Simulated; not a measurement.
# BSi2NH6Cl2: results and run times by method

BSi2NH6Cl2 (SMILES BN([SiH3])[SiH](Cl)Cl) has 12 atoms, and is taken here as neutral and with spin multiplicity 3, which need not be its ground state. A run at the PBE0/def2-SVPD level (190 basis functions) needed 47 s, on 2 threads of an Arm Neoverse V2. Every run below took under a minute.

Neighbour distances include: Si–Cl 2.06 Å, Si–N 1.74 to 1.79 Å, B–N 1.42 Å, Si–H 1.48 to 1.49 Å. Single point, run with an electronic-structure code. Settings: def2-SVPD (190 functions); unrestricted. PBE0 took 47 s on 2 threads of an Arm Neoverse V2. Result: energy −1581.39019 hartree.

Another geometry was used too. Neighbour distances include: Si–Cl 2.01 Å, Si–N 1.75 to 1.77 Å, B–N 1.41 Å, Si–H 1.45 to 1.46 Å. Single point, run with an electronic-structure code. Settings: def2-SVP (130 functions); unrestricted; no search from other starts. r²SCAN-D4 took 7.8 s on 2 threads of an Arm Neoverse V2. Result: energy −1581.86292 hartree.

The PBE0/def2-SVPD run was launched with `dft run input.yaml --threads 2 --pin off --max-ram 6090MiB --events-out events.jsonl --progress --plain --runs-dir runs`.

Times are wall-clock times, each measured once on a shared host, where other jobs can slow it. The times of the program are those of a development build of December 2026. Unless noted, its times include a search for a lower state from other starts. Results belong to these settings; their convergence is not shown here.
